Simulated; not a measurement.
# What HF and r²SCAN cost for GaSi2HCl

GaSi2HCl has 5 atoms, and is taken here with a charge of −1 and with spin multiplicity 1. A run at the r²SCAN-D4/def2-SVPD level (121 basis functions) took 3.6 s, on 2 threads of an Arm Neoverse V2. Every run below took under ten seconds.

Neighbour distances: Ga–Si 2.46 to 2.80 Å, Si–Cl 2.41 Å, Si–Si 2.25 Å. No bond of normal length joins GaSi2Cl and H, which come within 2.06 Å. Single points, computed with an electronic-structure code. Each one ran with 2 threads of an Arm Neoverse V2.

| Method | Basis | Energy (hartree) | HOMO–LUMO gap (eV) | Wall time | Notes |
| --- | --- | --- | --- | --- | --- |
| r²SCAN-D4 | def2-SVPD (121 functions) | −2964.01449 | 1.19 | 3.6 s | no search from other starts |
| HF | STO-3G (46 functions) | −2926.96781 | – | 1.5 s |  |

No cost ratio is given, since the runs differ in settings.

The r²SCAN-D4/def2-SVPD run was launched with `dft run input.yaml --threads 2 --pin off --max-ram 4350MiB --events-out events.jsonl --progress --plain --runs-dir runs`.

Each time is the wall time of a single run on a shared host, where other jobs can slow it. The times of the program are those of a development build of December 2026. Unless noted, its times include a search for a lower state from other starts. Results belong to these settings; their convergence is not shown here.
